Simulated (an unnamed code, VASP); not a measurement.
# The cost of calculations on Li2GaAlSi2H4O10

The system is a periodic cell of composition Li2GaAlSi2H4O10. A run at the r²SCAN level (40 atoms, 3×5×3 k mesh) took 5.5 min in the unnamed code, on 1 thread of an Arm Neoverse V1.

Cell: 40 atoms, space group P2_1, edges of 8.319, 5.053 and 10.605 Å, angles of 90°, 90.1° and 90°, 11.14 Å³ per atom. Single points with forces, stress, populations and field gradients, run with the unnamed code. Settings: a 3×5×3 k mesh; no spin polarisation. Each run used 1 thread of an Arm Neoverse V1.
- PBE (plane waves to 420 eV with PAW): 3.3 min; gap 4.36 eV, pressure −0.2 GPa, largest force 0.171 eV/Å
- r²SCAN (plane waves to 500 eV with PAW): 5.5 min; gap 4.95 eV, pressure −4.6 GPa, largest force 0.603 eV/Å

No ratio is drawn from the two times, since the runs differ in settings.

The cell is the same as above. Single point with forces, stress and field gradients, computed with VASP 6.6.1. Settings: plane waves to 720 eV with PAW (Al, Ga_d, H, Li_sv, O, Si); a 3×5×3 k mesh; no spin polarisation. r²SCAN result: gap 4.95 eV, pressure −4.5 GPa, largest force 0.469 eV/Å.

The r²SCAN (unnamed code) run was launched with `dft run input.yaml --threads 1 --pin off --max-ram 2560MiB --backend cpu --events-out ev --progress --plain --runs-dir out`.

Each time is the wall time of a single run on a shared host, where other jobs can slow it. The unnamed code was a development build of December 2026, and later builds may differ in speed. Gaps are read on the k mesh, which can miss the band edges. The results hold for the settings shown, and need not be converged.
